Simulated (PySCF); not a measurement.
# C3H4Cl2: results and run times by method

C3H4Cl2 (SMILES C=CC(Cl)Cl) has 9 atoms, and is taken here as neutral and with spin multiplicity 1. A TDDFT calculation at the PBE0/def2-SVPD level (146 basis functions) needed 11 s in PySCF, on 1 thread of an Arm Neoverse V1. Every run below took under a minute.

Neighbour distances: C–Cl 1.79 Å, C–C 1.32 to 1.48 Å, C–H 1.08 to 1.09 Å. TDDFT calculation with polarisability, run with PySCF 2.14.0 (with in-house routines). Settings: def2-SVPD (146 functions); density fitting. PBE0 (6 singlets and 2 triplets) took 11 s on 1 thread of an Arm Neoverse V1. Result: lowest singlet excitation 6.51 eV, HOMO–LUMO gap 7.34 eV.

Another geometry was used too. Neighbour distances: C–Cl 1.69 to 1.92 Å, C–C 1.36 to 1.39 Å, C–H 1.02 to 1.33 Å. TDDFT calculation with polarisability and fields on a grid, computed with PySCF 2.14.0 (with in-house routines). Settings: def2-SVPD (146 functions); density fitting. CAM-B3LYP (5 singlets and 2 triplets) took 15 s on 1 thread of an Intel Xeon Platinum 8488C (Sapphire Rapids). Result: lowest singlet excitation 5.23 eV, HOMO–LUMO gap 8.62 eV.

Each time is the wall time of a single run on a host shared with other jobs, which makes it rough. Results belong to these settings; their convergence is not shown here.
